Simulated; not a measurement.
Timings for CH4AlBO: LDA, CCSD(T) and more

CH4AlBO has 8 atoms, and is taken here as neutral and with spin multiplicity 1. A run at the CCSD(T)/def2-TZVPP level (191 basis functions) finished in 35 s, on 2 threads of an Arm Neoverse V2. Every run below took under a minute.

Neighbour distances include: Al–O 1.98 Å, Al–C 1.95 Å, Al–B 2.12 Å, C–O 1.25 Å. Single points, computed with an electronic-structure code. Each one ran with 2 threads of an Arm Neoverse V2.

Method     Basis                       Energy (hartree)  Correlation energy (hartree)  HOMO–LUMO gap (eV)  Dipole (D)  Wall time  Notes
LDA        def2-TZVPP (191 functions)  −380.72473        –                             2.34                –           1.1 s
revPBE-D4  def2-TZVPP (191 functions)  −382.91292        –                             2.54                –           1.6 s
B97M-V     def2-TZVPP (191 functions)  −382.92574        –                             2.99                –           8.5 s
r²SCAN-D4  def2-TZVPP (191 functions)  −382.88457        –                             2.97                1.47        4.0 s      also forces
HSE06-D4   def2-TZVPP (191 functions)  −382.69766        –                             3.97                –           2.4 s
PBE0-D4    def2-TZVPP (191 functions)  −382.71172        –                             4.75                –           2.3 s
ωB97X-V    def2-TZVPP (191 functions)  −382.91243        –                             9.34                –           7.0 s
PBE-QIDH   def2-TZVPP (191 functions)  −382.59590        –                             –                   –           4.0 s      8 frozen orbitals
MP2        def2-QZVPP (361 functions)  −382.26474        −0.59702                      –                   –           13 s       8 frozen orbitals
RPA@PBE    def2-TZVPP (191 functions)  −382.56541        −0.96222                      –                   –           3.8 s      8 frozen orbitals
CCSD(T)    def2-TZVPP (191 functions)  −382.27175        −0.61785                      –                   –           35 s       8 frozen orbitals

On like hardware and at like settings, PBE-QIDH/def2-TZVPP took about 3.8 times as long as LDA/def2-TZVPP, RPA@PBE/def2-TZVPP about 3.6 times and CCSD(T)/def2-TZVPP about 33 times. No ratio to LDA/def2-TZVPP is drawn for r²SCAN-D4/def2-TZVPP or MP2/def2-QZVPP, since the runs differ in settings.

The CCSD(T)/def2-TZVPP run was launched with:
    dft run in.yaml --threads 2 --pin off --events-out ev --progress --plain --max-ram 4352MiB

Each time is the wall time of a single run on a shared host, where other jobs can slow it. The program was a development build of December 2026, and later builds may differ in speed. Unless noted, its times include a search for a lower state from other starts. The results hold for the settings shown, and need not be converged.
